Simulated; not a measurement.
# How long does HSE06 take for PdTe2?

The system is a crystal of composition PdTe2. A run at the HSE06 level (3 atoms, 4×4×4 k mesh) needed 17 s, on 4 threads of an Intel Xeon 6975P-C (Granite Rapids). Every run below took under a minute.

Cell: 3 atoms, space group R-3m, edges of 6.287 Å, angles of 36.7°, 26.55 Å³ per atom. Single points, run with an electronic-structure code. Settings: no spin polarisation.

| Method | Basis | k mesh | Gap (eV) | Pressure (GPa) | Largest force (eV/Å) | Wall time | Hardware | Notes |
| --- | --- | --- | --- | --- | --- | --- | --- | --- |
| PBE | PAW, 420 eV | 6×6×6 | none | – | – | 3.4 s | 4 threads, Arm Neoverse V2 | also bands on a path and Wannier functions |
| r²SCAN | PAW, 500 eV | 6×6×6 | none | 1.3 | 0.046 | 2.3 s | 4 threads, Intel Xeon 6975P-C (Granite Rapids) | also forces and stress |
| HSE06 | PAW, 420 eV | 4×4×4 | none | −0.9 | 0.090 | 17 s | 4 threads, Intel Xeon 6975P-C (Granite Rapids) | also forces and stress |

No ratio to PBE is drawn for r²SCAN or HSE06, since the runs differ in hardware and settings.

The HSE06 run was launched with `dft run input.yaml --threads 4 --pin off --max-ram 3686MiB --backend cpu --events-out ev --progress --plain --runs-dir out`.

Times are wall-clock times, each measured once on a shared host, where other jobs can slow it. The times of the program are those of a development build of December 2026. The 4×4×4 mesh is coarse, and a denser one would cost more. Results belong to these settings; their convergence is not shown here.
